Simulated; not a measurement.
# The cost of calculations on SiS2

The system is a crystal of composition SiS2. A run at the HSE06 level (6 atoms, 6×6×2 k mesh) needed 27 s, on 4 threads of an Arm Neoverse N1. Every run below took under a minute.

Cell: 6 atoms, space group P6_3/mmc, edges of 3.224, 3.224 and 12.170 Å, angles of 90°, 90° and 120°, 18.26 Å³ per atom. Single points with forces and stress, computed with an electronic-structure code. Settings: plane waves to 420 eV with PAW; a 6×6×2 k mesh; no spin polarisation. Each one ran with 4 threads of an Arm Neoverse N1.
- PBEsol: 1.5 s; no gap, pressure −0.4 GPa, largest force 0.192 eV/Å
- HSE06: 27 s; gap 0.48 eV, pressure −0.7 GPa, largest force 0.339 eV/Å

With matching settings and hardware, HSE06 took about 18 times as long as PBEsol. HSE06 gives a gap of 0.48 eV where PBEsol gives none.

Starting cell: 6 atoms, space group P6_3/mmc, edges of 3.207, 3.207 and 12.021 Å, angles of 90°, 90° and 120°, 17.84 Å³ per atom. Relaxation of cell and atoms, computed with an electronic-structure code. Settings: plane waves to 500 eV with PAW; a 12×12×2 k mesh; no spin polarisation. r²SCAN+rVV10 took 59 s on 2 threads of an Arm Neoverse V1. Result: relaxed volume 18.26 Å³/atom, gap 0.02 eV.

The HSE06 run was launched with `dft run input.yaml --threads 4 --pin off --max-ram 4608MiB --backend cpu --events-out ev --progress --plain --runs-dir out`.

Times are wall-clock times, each measured once on a host shared with other jobs, which makes it rough. The times of the program are those of a development build of December 2026. Gaps are read on the k mesh, which can miss the band edges. Results belong to these settings; their convergence is not shown here.
